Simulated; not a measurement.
# How long does r²SCAN take for CH4GaO?

CH4GaO has 7 atoms, and is taken here with a charge of +1 and with spin multiplicity 1. A run at the r²SCAN-D4/def2-SVP level (80 basis functions) needed 1.2 s, on 2 threads of an Intel Xeon Platinum 8259CL (Cascade Lake). Every run below took under ten seconds.

Neighbour distances: Ga–O 2.28 Å, C–O 1.21 Å, C–H 1.10 Å. No bond of normal length joins CH2GaO, H and H, which come within 0.82 Å. Single points, run with an electronic-structure code. Each run used 2 threads of an Intel Xeon Platinum 8259CL (Cascade Lake).

| Method | Basis | Energy (hartree) | Wall time | Notes |
| --- | --- | --- | --- | --- |
| r²SCAN-D4 | def2-SVP (80 functions) | −2039.88256 | 1.2 s | no search from other starts |
| HF | STO-3G (32 functions) | −2014.13882 | 0.83 s |  |

No ratio is drawn from the two times, since the runs differ in settings.

The r²SCAN-D4/def2-SVP run was launched with `dft run input.yaml --threads 2 --pin off --max-ram 4350MiB --events-out events.jsonl --progress --plain --runs-dir runs`.

Each time is the wall time of a single run on a host shared with other jobs, which makes it rough. The times of the program are those of a development build of December 2026. Unless noted, its times include a search for a lower state from other starts. The results hold for the settings shown, and need not be converged.
